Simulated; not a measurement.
C4H6Be: results and run times by method

C4H6Be has 11 atoms, and is taken here as neutral and with spin multiplicity 1. A run at the r²SCAN-D4/def2-SVP level (95 basis functions) finished in 0.76 s, on 2 threads of an Intel Xeon 6975P-C (Granite Rapids). Every run below took under ten seconds.

Neighbour distances: C–C 1.28 to 1.51 Å, Be–C 1.75 to 2.14 Å, C–H 1.07 to 1.09 Å, Be–H 1.27 Å. Single points, computed with an electronic-structure code. Each one ran with 2 threads of an Intel Xeon 6975P-C (Granite Rapids).

Method     Basis                    Energy (hartree)  Wall time  Notes
r²SCAN-D4  def2-SVP (95 functions)  −170.46583        0.76 s     no search from other starts
HF         STO-3G (31 functions)    −167.45014        0.10 s

No ratio is drawn from the two times, since the runs differ in settings.

The r²SCAN-D4/def2-SVP run was launched with:
    dft run input.yaml --threads 2 --pin off --max-ram 4350MiB --events-out events.jsonl --progress --plain --runs-dir runs

Each time is the wall time of a single run on a shared host, where other jobs can slow it. The times of the program are those of a development build of December 2026. Unless noted, its times include a search for a lower state from other starts. Results belong to these settings; their convergence is not shown here.
